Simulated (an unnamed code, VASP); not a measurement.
# The cost of calculations on CsPbBr3

The system is an interface cell of composition CsPbBr3. A run at the HSE06 level (5 atoms, 4×4×2 k mesh) finished in 24 s in the unnamed code, on one NVIDIA H100 GPU and 2 threads of an AMD EPYC 7R13 (Zen 3).

Cell: 5 atoms, edges of 5.882 Å, angles of 90°. Single points with forces, populations and analysis of states, computed with the unnamed code. Settings: a 4×4×2 k mesh; no spin polarisation. Each run used one NVIDIA H100 GPU and 2 threads of an AMD EPYC 7R13 (Zen 3).

| Method | Basis | Gap (eV) | Wall time |
| --- | --- | --- | --- |
| r²SCAN | PAW, 500 eV | 1.89 | 12 s |
| HSE06 | PAW, 420 eV | 2.14 | 24 s |

No cost ratio is given, since the runs differ in settings.

The cell is the same as above. Single point with forces and stress, run with VASP 6.6.1. Settings: plane waves to 400 eV with PAW (Br, Cs_sv, Pb_d); a 5×5×4 k mesh; no spin polarisation; PBEsol. Result: gap 2.00 eV.

A busy host probably lengthened the run of PBEsol.

The HSE06 run was launched with `dft run in.yaml --threads 2 --pin off --max-ram 30400MiB --runs-dir r --events-out ev --progress --plain --backend cuda --devices 0, --max-vram 18GiB`.

Times are wall-clock times, each measured once on a host shared with other jobs, which makes it rough. Other jobs may have used the GPU too. The unnamed code was a development build of December 2026, and later builds may differ in speed. Gaps lie between the cell's highest filled and lowest empty level on the k mesh. Results belong to these settings; their convergence is not shown here.
